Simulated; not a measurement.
# How long does CCSD(T) take for HfH2O2IF?

HfH2O2IF (SMILES [OH][Hf]([OH])([F])[I]) has 7 atoms, and is taken here as neutral and with spin multiplicity 1. A run at the CCSD(T)/def2-TZVPP level (227 basis functions) needed 80 s, on 4 threads of an Intel Xeon 6975P-C (Granite Rapids). Every run below took under five minutes.

Neighbour distances: Hf–I 2.74 Å, Hf–F 1.91 Å, Hf–O 1.90 Å, O–H 0.95 Å. Single points, computed with an electronic-structure code. Settings: core potential. Hardware for each run: 4 threads of an Intel Xeon 6975P-C (Granite Rapids).

| Method | Basis | Energy (hartree) | Correlation energy (hartree) | HOMO–LUMO gap (eV) | Dipole (D) | Wall time | Notes |
| --- | --- | --- | --- | --- | --- | --- | --- |
| LDA | def2-TZVPP (227 functions) | −595.41176 | – | 5.01 | – | 0.75 s |  |
| revPBE-D4 | def2-TZVPP (227 functions) | −597.66156 | – | 5.14 | – | 1.1 s |  |
| B97M-V | def2-TZVPP (227 functions) | −597.55537 | – | 5.62 | – | 4.2 s |  |
| r²SCAN-D4 | def2-TZVPP (227 functions) | −597.67917 | – | 5.62 | 3.80 | 2.4 s | also forces |
| BHLYP-D4 | def2-TZVPP (227 functions) | −597.39576 | – | 8.69 | – | 1.8 s |  |
| HSE06-D4 | def2-TZVPP (227 functions) | −597.38187 | – | 6.31 | – | 1.9 s |  |
| PBE0-D4 | def2-TZVPP (227 functions) | −597.39550 | – | 7.08 | – | 1.6 s |  |
| B2PLYP | def2-TZVPP (227 functions) | −597.23626 | – | – | – | 3.1 s | 7 frozen orbitals |
| MP2 | def2-QZVPP (394 functions) | −596.75012 | −1.83136 | – | – | 7.5 s | 7 frozen orbitals |
| RPA@PBE | def2-TZVPP (227 functions) | −596.99427 | −2.16781 | – | – | 4.3 s | 7 frozen orbitals |
| CCSD(T) | def2-TZVPP (227 functions) | −596.46544 | −1.56033 | – | – | 80 s | 7 frozen orbitals |

With matching settings and hardware, B2PLYP/def2-TZVPP took about 3.0 times as long as revPBE-D4/def2-TZVPP, RPA@PBE/def2-TZVPP about 4.1 times and CCSD(T)/def2-TZVPP about 76 times. No ratio to revPBE-D4/def2-TZVPP is drawn for r²SCAN-D4/def2-TZVPP or MP2/def2-QZVPP, since the runs differ in settings.

The CCSD(T)/def2-TZVPP run was launched with `dft run in.yaml --threads 4 --pin off --events-out ev --progress --plain --max-ram 10444MiB`.

Times are wall-clock times, each measured once on a host shared with other jobs, which makes it rough. The program was a development build of December 2026, and later builds may differ in speed. Unless noted, its times include a search for a lower state from other starts. Results belong to these settings; their convergence is not shown here.
